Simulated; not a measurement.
# The cost of calculations on PbSnO2

The system is a crystal of composition PbSnO2. A run at the HSE06 level (8 atoms, 4×4×2 k mesh) finished in 2.4 min, on 4 threads of an Arm Neoverse V2.

Cell: 8 atoms, space group P2_1/m, edges of 4.933, 3.897 and 7.739 Å, angles of 90°, 88.8° and 90°, 18.59 Å³ per atom. Single points with forces, stress and bands on a path, computed with an electronic-structure code. Settings: no spin polarisation. Each one ran with 4 threads of an Arm Neoverse V2.

| Method | Basis | k mesh | Gap (eV) | Pressure (GPa) | Largest force (eV/Å) | Wall time |
| --- | --- | --- | --- | --- | --- | --- |
| PBE | PAW, 420 eV | 6×6×4 | 0.49 | 4.9 | 0.506 | 13 s |
| r²SCAN | PAW, 500 eV | 6×6×4 | 0.75 | 1.2 | 0.018 | 19 s |
| HSE06 | PAW, 420 eV | 4×4×2 | 1.04 | 0.7 | 0.221 | 2.4 min |
| PBE0 | PAW, 420 eV | 4×4×2 | 1.69 | 0.6 | 0.230 | 2.4 min |

No ratio to PBE is drawn for r²SCAN, HSE06 or PBE0, since the runs differ in settings.

Starting cell: 8 atoms, space group P2_1/m, edges of 4.898, 3.946 and 7.843 Å, angles of 90°, 88.8° and 90°, 18.94 Å³ per atom. Relaxation of cell and atoms, computed with an electronic-structure code. Settings: plane waves to 500 eV with PAW; a 6×6×4 k mesh; no spin polarisation. r²SCAN+rVV10 took 1.8 min on 4 threads of an Arm Neoverse V2. Result: relaxed volume 18.59 Å³/atom, gap 0.71 eV.

The HSE06 run was launched with `dft run input.yaml --threads 4 --pin off --max-ram 6451MiB --backend cpu --events-out ev --progress --plain --runs-dir out`.

Each time is the wall time of a single run on a host shared with other jobs, which makes it rough. The times of the program are those of a development build of December 2026. Gaps are read on the k mesh, which can miss the band edges. The results hold for the settings shown, and need not be converged.
